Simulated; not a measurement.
# What r²SCAN and CCSD(T) cost for CH4AlPSi

CH4AlPSi (SMILES C[Si]1=[P][AlH]1) has 8 atoms, and is taken here as neutral and with spin multiplicity 1. A run at the CCSD(T)/def2-SVP level (88 basis functions) finished in 3.0 s, on 1 thread of an Intel Xeon 6975P-C (Granite Rapids). Every run below took under ten seconds.

Neighbour distances include: Si–P 2.15 Å, Al–P 2.28 Å, Al–Si 2.28 Å, Si–C 1.89 Å. Single points, computed with an electronic-structure code. Each run used 1 thread of an Intel Xeon 6975P-C (Granite Rapids).
- MP2 (def2-TZVPP, 213 functions; 16 frozen orbitals): 4.8 s; energy −912.30809 hartree, correlation energy −0.50723 hartree
- CCSD(T) (def2-SVP, 88 functions; 16 frozen orbitals): 3.0 s; energy −911.92514 hartree, correlation energy −0.47099 hartree

No cost ratio is given, since the runs differ in settings.

Another geometry was used too. Neighbour distances include: Si–P 2.27 Å, Al–P 2.25 Å, Al–Si 2.46 Å, Si–C 1.94 Å. Single point, computed with an electronic-structure code. Settings: def2-SVP (88 functions); no search from other starts. r²SCAN-D4 took 1.4 s on 1 thread of an Intel Xeon 6975P-C (Granite Rapids). Result: energy −913.35809 hartree.

The CCSD(T)/def2-SVP run was launched with `dft run input.yaml --threads 1 --pin off --max-ram 2610MiB --events-out events.jsonl --progress --plain --runs-dir runs`.

Each time is the wall time of a single run on a host shared with other jobs, which makes it rough. The times of the program are those of a development build of December 2026. Unless noted, its times include a search for a lower state from other starts. The results hold for the settings shown, and need not be converged.
